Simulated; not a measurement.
AlH4O4: results and run times by method

AlH4O4 has 9 atoms, and is taken here with a charge of −1 and with spin multiplicity 1. A run at the CCSD(T)/def2-SVPD level (148 basis functions) needed 26 s, on 4 threads of an Arm Neoverse V1, building on an earlier run. Every run below took under a minute.

Neighbour distances: Al–O 1.79 Å, O–H 0.96 Å. Single points, computed with an electronic-structure code. Settings: no search from other starts. Hardware for each run: 4 threads of an Arm Neoverse V1.

Method     Basis                       Energy (hartree)  Correlation energy (hartree)  HOMO–LUMO gap (eV)  Wall time  Notes
PBE-D4     def2-TZVPD (239 functions)  −545.72319        –                             4.28                2.2 s      started from an earlier run
revPBE-D4  def2-TZVPD (239 functions)  −546.03068        –                             4.17                2.2 s      started from an earlier run
r²SCAN-D4  def2-TZVPD (239 functions)  −546.00499        –                             5.14                4.1 s      started from an earlier run
HF         STO-3G (33 functions)       −536.71149        –                             21.12               0.10 s
B3LYP-D4   def2-TZVPD (239 functions)  −546.21381        –                             5.97                3.5 s      started from an earlier run
HSE06-D4   def2-TZVPD (239 functions)  −545.71819        –                             5.76                3.3 s      started from an earlier run
PBE0-D4    def2-TZVPD (239 functions)  −545.73822        –                             6.45                3.1 s      started from an earlier run
B2PLYP     def2-TZVPD (239 functions)  −545.87411        –                             –                   6.5 s      9 frozen orbitals; started from an earlier run
MP2        def2-TZVPD (239 functions)  −545.18956        −1.07642                      –                   3.4 s      9 frozen orbitals; started from an earlier run
RPA@PBE    def2-TZVPD (239 functions)  −545.67610        −1.62309                      –                   6.0 s      9 frozen orbitals; started from an earlier run
CCSD(T)    def2-SVPD (148 functions)   −544.61071        −0.93326                      –                   26 s       9 frozen orbitals; started from an earlier run

No ratio to PBE-D4/def2-TZVPD is drawn for the higher levels, because of different settings or a start from an earlier run.

The CCSD(T)/def2-SVPD run was launched with:
    dft run in.yaml --threads 4 --pin off --events-out ev --progress --plain --max-ram 3916MiB

Times are wall-clock times, each measured once on a host shared with other jobs, which makes it rough. The times of the program are those of a development build of December 2026. Results belong to these settings; their convergence is not shown here.
